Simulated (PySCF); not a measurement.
# C4H6BNSi: results and run times by method

C4H6BNSi (SMILES [SiH3]c1cccbn1) has 13 atoms, and is taken here as neutral and with spin multiplicity 1. A run at the PBE0/def2-SVP level (132 basis functions) finished in 5.5 s in PySCF, on 1 thread of an Arm Neoverse V1.

Neighbour distances include: Si–C 1.89 Å, C–N 1.34 Å, C–C 1.39 to 1.40 Å, B–N 1.32 Å. NMR calculation with field gradients, run with PySCF 2.14.0 (with in-house routines). Settings: pcSseg-1 (156 functions); density fitting. WP04 took 23 s on 1 thread of an Arm Neoverse V1. Result: mean C shielding 30.8 ppm, mean H shielding 26.78 ppm, HOMO–LUMO gap 4.11 eV.

The geometry is the same as above. Single point, computed with PySCF 2.14.0 (with in-house routines). Settings: def2-SVP (132 functions); density fitting. PBE0 took 5.5 s on 1 thread of an Arm Neoverse V1. Result: energy −524.41439 hartree, HOMO–LUMO gap 5.10 eV, dipole 1.77 D.

Each time is the wall time of a single run on a host shared with other jobs, which makes it rough. The results hold for the settings shown, and need not be converged.
